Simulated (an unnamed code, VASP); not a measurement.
# Ag31 at 2 levels of theory: results, times and hardware

The system is a supercell of composition Ag31. A relaxation of the atoms at the r²SCAN level (31 atoms, 6×6×6 k mesh) needed 17 min in the unnamed code, on 4 threads of an Arm Neoverse N1.

Starting cell: 31 atoms, edges of 8.209 Å, angles of 90°, 17.84 Å³ per atom. Relaxation of the atoms, run with the unnamed code. Settings: plane waves to 500 eV with PAW; a 6×6×6 k mesh; no spin polarisation. r²SCAN took 17 min on 4 threads of an Arm Neoverse N1. Result: no gap.

Another structure of this composition, at the start: 31 atoms, edges of 8.294 Å, angles of 90°, 18.40 Å³ per atom. Relaxation of the atoms, run with VASP 6.6.1. Settings: plane waves to 320 eV with PAW (Ag); a 5×5×5 k mesh; no spin polarisation; PBE, with 1 MPI rank on an Intel Xeon 6975P-C (Granite Rapids). Result: no gap.

The r²SCAN run was launched with `dft run input.yaml --threads 4 --pin off --max-ram 12288MiB --backend cpu --events-out ev --progress --plain --runs-dir out`.

Each time is the wall time of a single run on a host shared with other jobs, which makes it rough. The unnamed code was a development build of December 2026, and later builds may differ in speed. The results hold for the settings shown, and need not be converged.
